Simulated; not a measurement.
# CH3CuNP: results and run times by method

CH3CuNP has 7 atoms, and is taken here with a charge of −1 and with spin multiplicity 2. A run at the PBE0-D4/def2-TZVPD level (192 basis functions) finished in 22 s, on 4 threads of an Arm Neoverse V1, building on an earlier run. Every run below took under a minute.

Neighbour distances: Cu–P 2.19 Å, Cu–C 1.86 Å, C–N 1.18 Å, P–H 1.43 Å. Single points, computed with an electronic-structure code. Settings: def2-TZVPD (192 functions); unrestricted; no search from other starts; started from an earlier run. Hardware for each run: 4 threads of an Arm Neoverse V1.
- PBE-D4: 11 s; energy −2076.09883 hartree
- r²SCAN-D4: 23 s; energy −2076.51545 hartree
- PBE0-D4: 22 s; energy −2076.11280 hartree

No ratio to PBE-D4 is drawn for r²SCAN-D4 or PBE0-D4, because of a start from an earlier run. The highest filled level lies above zero in at least one run, where the extra charge is then held only by the finite basis.

The PBE0-D4 run was launched with `dft run in.yaml --threads 4 --pin off --events-out ev --progress --plain --max-ram 3916MiB`.

Each time is the wall time of a single run on a shared host, where other jobs can slow it. The times of the program are those of a development build of December 2026. The results hold for the settings shown, and need not be converged.
